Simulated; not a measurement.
# Timings for SiH3SO: PBE, CCSD(T) and more

SiH3SO has 6 atoms, and is taken here with a charge of +1 and with spin multiplicity 1. A run at the CCSD(T)/def2-TZVPP level (157 basis functions) needed 5.5 s, on 2 threads of an AMD EPYC 9R45 (Zen 5).

Neighbour distances: Si–S 2.50 Å, Si–O 1.60 Å, S–H 1.35 Å, O–H 0.96 Å. Single points, computed with an electronic-structure code. Settings: def2-TZVPP (157 functions). Each run used 2 threads of an AMD EPYC 9R45 (Zen 5).
- PBE-D4: 0.60 s; energy −764.12889 hartree
- r²SCAN-D4: 1.1 s; energy −764.42861 hartree
- B3LYP-D4: 0.75 s; energy −764.57100 hartree
- PBE0-D4: 0.70 s; energy −764.18241 hartree, HOMO–LUMO gap 5.49 eV
- ωB97M-V: 2.0 s; energy −764.46137 hartree
- CCSD(T) (11 frozen orbitals): 5.5 s; energy −763.47635 hartree, correlation energy −0.56881 hartree

At the same numerical settings on the same kind of machine, ωB97M-V took about 2.0 times as long as r²SCAN-D4, and CCSD(T) about 5.2 times. No ratio to r²SCAN-D4 is drawn for B3LYP-D4 or PBE0-D4, because of a very short run.

The CCSD(T) run was launched with `dft run in.yaml --threads 2 --pin off --events-out ev --progress --plain --max-ram 4352MiB`.

Each time is the wall time of a single run on a shared host, where other jobs can slow it. The times of the program are those of a development build of December 2026. Unless noted, its times include a search for a lower state from other starts. The results hold for the settings shown, and need not be converged.
